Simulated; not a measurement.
C10H20N2O4V at 7 levels of theory: results, times and hardware

C10H20N2O4V has 37 atoms, and is taken here as neutral and with spin multiplicity 4, which need not be its ground state. A run at the RPA@PBE/def2-SVP level (355 basis functions) needed 8.5 s, on one NVIDIA H100 GPU and 2 threads of an AMD EPYC 7R13 (Zen 3), building on an earlier run. Every run below took under a minute.

Neighbour distances include: V–O 2.02 Å, V–N 2.18 Å, C–O 1.29 Å, C–C 1.42 to 1.52 Å. Single points, computed with an electronic-structure code. Settings: unrestricted; no search from other starts. Hardware for each run: one NVIDIA H100 GPU and 2 threads of an AMD EPYC 7R13 (Zen 3).

Method     Basis                      Energy (hartree)  Correlation energy (hartree)  Wall time  Notes
PBE-D4     def2-SVP (355 functions)   −1745.86611       –                             9.5 s      started from an earlier run
r²SCAN-D4  def2-TZVP (661 functions)  −1747.60022       –                             11 s       density fitting; started from an earlier run
HF         STO-3G (118 functions)     −1721.88585       –                             6.0 s
PBE0-D4    def2-SVP (355 functions)   −1745.92861       –                             8.0 s      started from an earlier run
B2PLYP     def2-TZVP (661 functions)  −1747.18373       –                             15 s       21 frozen orbitals; density fitting; started from an earlier run
MP2        def2-SVP (355 functions)   −1743.77846       −2.69444                      8.0 s      21 frozen orbitals; started from an earlier run
RPA@PBE    def2-SVP (355 functions)   −1745.18053       −4.33960                      8.5 s      21 frozen orbitals; started from an earlier run

No ratio to PBE-D4/def2-SVP is drawn for the higher levels, because of different settings or a start from an earlier run. ⟨S²⟩ of the unrestricted determinant reaches 4.05, against 3.75 for a pure spin state.

The RPA@PBE/def2-SVP run was launched with:
    dft run in.yaml --threads 2 --pin off --events-out ev --progress --plain --max-ram 32768MiB --backend cuda --devices 0, --max-vram 18GiB

Each time is the wall time of a single run on a host shared with other jobs, which makes it rough. Other jobs may have used the GPU too. The program was a development build of December 2026, and later builds may differ in speed. Results belong to these settings; their convergence is not shown here.
